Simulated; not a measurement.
# C7Ge: results and run times by method

C7Ge has 8 atoms, and is taken here with a charge of +1 and with spin multiplicity 2. A run at the MP2/def2-TZVP level (265 basis functions) needed 18 s, on 4 threads of an Arm Neoverse V2, building on an earlier run. Every run below took under a minute.

Neighbour distances: Ge–C 2.03 to 2.14 Å, C–C 1.27 to 1.46 Å. Single points, computed with an electronic-structure code. Settings: def2-TZVP (265 functions); unrestricted; no search from other starts; started from an earlier run. Each one ran with 4 threads of an Arm Neoverse V2.
- BLYP-D4: 6.5 s; energy −2343.20931 hartree
- revPBE-D4: 7.0 s; energy −2343.00309 hartree
- r²SCAN-D4: 16 s; energy −2343.01215 hartree
- PBE0-D4: 14 s; energy −2342.58367 hartree
- B2PLYP (16 frozen orbitals): 16 s; energy −2342.56800 hartree
- MP2 (16 frozen orbitals): 18 s; energy −2340.99831 hartree, correlation energy −1.07600 hartree

No ratio to BLYP-D4 is drawn for the higher levels, because of a start from an earlier run. ⟨S²⟩ of the unrestricted determinant reaches 2.52, against 0.75 for a pure spin state.

The MP2 run was launched with `dft run in.yaml --threads 4 --pin off --events-out ev --progress --plain --max-ram 4787MiB`.

Each time is the wall time of a single run on a host shared with other jobs, which makes it rough. The program was a development build of December 2026, and later builds may differ in speed. The results hold for the settings shown, and need not be converged.
